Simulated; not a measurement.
# NaLi3 at 4 levels of theory: results, times and hardware

NaLi3 has 4 atoms, and is taken here with a charge of −1 and with spin multiplicity 2. A run at the CCSD(T)/def2-TZVPD level (86 basis functions) took 7.0 s, on 4 threads of an Arm Neoverse V2, building on an earlier run.

Neighbour distances: Na–Li 3.25 Å, Li–Li 2.66 to 3.06 Å. Single points, computed with an electronic-structure code. Settings: def2-TZVPD (86 functions); unrestricted. Each one ran with 4 threads of an Arm Neoverse V2.

| Method | Energy (hartree) | Correlation energy (hartree) | Wall time | Notes |
| --- | --- | --- | --- | --- |
| PBE | −184.66358 | – | 2.3 s | no search from other starts; started from an earlier run |
| r²SCAN | −184.79363 | – | 5.5 s | no search from other starts; started from an earlier run |
| PBE0 | −184.68776 | – | 5.5 s |  |
| CCSD(T) | −184.53011 | −0.34089 | 7.0 s | 1 frozen orbital; no search from other starts; started from an earlier run |

No ratio to PBE is drawn for r²SCAN, PBE0 or CCSD(T), because of different settings or a start from an earlier run. The highest filled level lies above zero in at least one run, where the extra charge is then held only by the finite basis. ⟨S²⟩ of the unrestricted determinant reaches 1.73, against 0.75 for a pure spin state. The T1 diagnostic reaches 0.080, so coupled cluster is less dependable here than usual.

The CCSD(T) run was launched with `dft run in.yaml --threads 4 --pin off --events-out ev --progress --plain --max-ram 3916MiB`.

Times are wall-clock times, each measured once on a host shared with other jobs, which makes it rough. The program was a development build of December 2026, and later builds may differ in speed. Unless noted, its times include a search for a lower state from other starts. Results belong to these settings; their convergence is not shown here.
